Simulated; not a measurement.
# Timings for C7H10: PBE, B2PLYP and more

C7H10 (SMILES CC#CC=C(C)C) has 17 atoms, and is taken here as neutral and with spin multiplicity 1. A run at the B2PLYP/def2-TZVPP level took 7.3 s, on 4 threads of an Intel Xeon 6975P-C (Granite Rapids). Every run below took under ten seconds.

Neighbour distances: C–C 1.21 to 1.49 Å, C–H 1.09 to 1.10 Å. Single points, run with an electronic-structure code. Settings: def2-TZVPP. Hardware for each run: 4 threads of an Intel Xeon 6975P-C (Granite Rapids).

| Method | Energy (hartree) | Wall time | Notes |
| --- | --- | --- | --- |
| LDA | −270.22782 | 2.2 s |  |
| PBE-D4 | −272.43317 | 2.4 s |  |
| r²SCAN-D4 | −272.62913 | 3.3 s |  |
| B3LYP-D4 | −272.83160 | 2.9 s |  |
| PBE0-D4 | −272.46707 | 3.2 s |  |
| ωB97M-V | −272.65791 | 8.7 s |  |
| B2PLYP | −272.54351 | 7.3 s | 7 frozen orbitals |

On like hardware and at like settings, r²SCAN-D4 took about 1.4 times as long as PBE-D4, ωB97M-V about 3.7 times and B2PLYP about 3.1 times.

The B2PLYP run was launched with `dft run input.yaml --threads 4 --pin off --max-ram 10240MiB --backend cpu --events-out ev --progress --plain --runs-dir out`.

Each time is the wall time of a single run on a shared host, where other jobs can slow it. The program was a development build of December 2026, and later builds may differ in speed. Unless noted, its times include a search for a lower state from other starts. Results belong to these settings; their convergence is not shown here.
